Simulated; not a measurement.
# Timings for Bi2: PBEsol and B3LYP5

Bi2 has 2 atoms, and is taken here with a charge of −1 and with spin multiplicity 2. A run at the B3LYP5/def2-TZVPD level (112 basis functions) took 8.0 s, on 2 threads of an AMD EPYC 7R13 (Zen 3). Every run below took under ten seconds.

Neighbour distances: Bi–Bi 2.61 Å. Single points with forces, computed with an electronic-structure code. Settings: unrestricted; core potential. Each run used 2 threads of an AMD EPYC 7R13 (Zen 3).

| Method | Basis | Energy (hartree) | Wall time |
| --- | --- | --- | --- |
| PBEsol-D3(BJ) | def2-TZVP (100 functions) | −428.98119 | 3.1 s |
| B3LYP5 | def2-TZVPD (112 functions) | −429.32953 | 8.0 s |

No cost ratio is given, since the runs differ in settings.

The B3LYP5/def2-TZVPD run was launched with `dft run in.yaml --threads 2 --pin off --events-out ev --progress --plain --max-ram 32768MiB --backend cpu`.

Times are wall-clock times, each measured once on a host shared with other jobs, which makes it rough. The times of the program are those of a development build of December 2026. Unless noted, its times include a search for a lower state from other starts. Results belong to these settings; their convergence is not shown here.
